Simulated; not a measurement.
# C2H5AlFGa at 2 levels of theory: results, times and hardware

C2H5AlFGa has 10 atoms, and is taken here with a charge of −1 and with spin multiplicity 2. A run at the MP2/aug-cc-pVDZ level (177 basis functions) needed 7.5 s, on 4 threads of an Intel Xeon 6975P-C (Granite Rapids).

Neighbour distances include: Ga–Al 2.96 Å, Ga–C 1.84 Å, Al–C 2.04 Å, C–F 1.40 Å. The geometry need not be a minimum. Single point with forces, computed with an electronic-structure code. Settings: def2-TZVPD (256 functions); unrestricted. ωB97 took 12 s on 4 threads of an Intel Xeon 6975P-C (Granite Rapids). Result: energy −2346.49886 hartree.

Another geometry was used too. Neighbour distances include: Ga–C 2.09 Å, Al–C 1.60 Å, C–F 1.53 Å, C–C 1.41 Å. The geometry need not be a minimum. Single point, run with an electronic-structure code. Settings: aug-cc-pVDZ (177 functions); unrestricted. MP2 (17 frozen orbitals) took 7.5 s on 4 threads of an Intel Xeon 6975P-C (Granite Rapids). Result: energy −2343.70827 hartree, correlation energy −0.66094 hartree.

⟨S²⟩ of the unrestricted determinant reaches 1.03, against 0.75 for a pure spin state.

The MP2/aug-cc-pVDZ run was launched with `dft run in.yaml --threads 4 --pin off --events-out ev --progress --plain --max-ram 10444MiB`.

Times are wall-clock times, each measured once on a shared host, where other jobs can slow it. The program was a development build of December 2026, and later builds may differ in speed. Unless noted, its times include a search for a lower state from other starts. Results belong to these settings; their convergence is not shown here.
